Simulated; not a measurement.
# What HF and r²SCAN cost for C5H9F3

C5H9F3 (SMILES CC(F)(F)CCCF) has 17 atoms, and is taken here as neutral and with spin multiplicity 1. A run at the r²SCAN-D4/def2-SVP level (157 basis functions) finished in 2.3 s, on 4 threads of an Arm Neoverse V1. Every run below took under ten seconds.

Neighbour distances: C–F 1.37 to 1.38 Å, C–C 1.52 to 1.53 Å, C–H 1.09 to 1.10 Å. Single points, run with an electronic-structure code. Each run used 4 threads of an Arm Neoverse V1.
- r²SCAN-D4 (def2-SVP, 157 functions; no search from other starts): 2.3 s; energy −494.87013 hartree
- HF (STO-3G, 49 functions): 0.22 s; energy −486.40603 hartree

No ratio is drawn from the two times, since the runs differ in settings.

The r²SCAN-D4/def2-SVP run was launched with `dft run input.yaml --threads 4 --pin off --max-ram 7830MiB --events-out events.jsonl --progress --plain --runs-dir runs`.

Times are wall-clock times, each measured once on a shared host, where other jobs can slow it. The times of the program are those of a development build of December 2026. Unless noted, its times include a search for a lower state from other starts. The results hold for the settings shown, and need not be converged.
